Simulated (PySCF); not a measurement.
# CeS2 at 4 levels of theory: results, times and hardware

CeS2 has 3 atoms, and is taken here with a charge of +1 and with spin multiplicity 1. A run at the PBE0 level (69 basis functions) finished in 1.8 s in PySCF, on 2 threads of an Arm Neoverse V2, building on an earlier run.

Neighbour distances: Ce–S 2.55 Å, S–S 2.16 Å. Single points with forces, computed with PySCF 2.14.0. Settings: Ce lcecp-1-SVP with ECP47, S def2-SVP (69 functions); density fitting; one f electron in the core, outside the multiplicity; started from an earlier run. Each one ran with 2 threads of an Arm Neoverse V2.

| Method | Energy (hartree) | HOMO–LUMO gap (eV) | Wall time |
| --- | --- | --- | --- |
| revPBE | −828.10950 | 1.91 | 1.9 s |
| TPSS | −828.26779 | 2.08 | 2.6 s |
| PBE0 | −827.92419 | 3.47 | 1.8 s |
| TPSSh | −828.24493 | 2.70 | 2.4 s |

No ratio to revPBE is drawn for TPSS, PBE0 or TPSSh, because of a start from an earlier run.

The PBE0 run was launched with `OMP_NUM_THREADS=2 python run.py`.

Times are wall-clock times, each measured once on a host shared with other jobs, which makes it rough. Results belong to these settings; their convergence is not shown here.
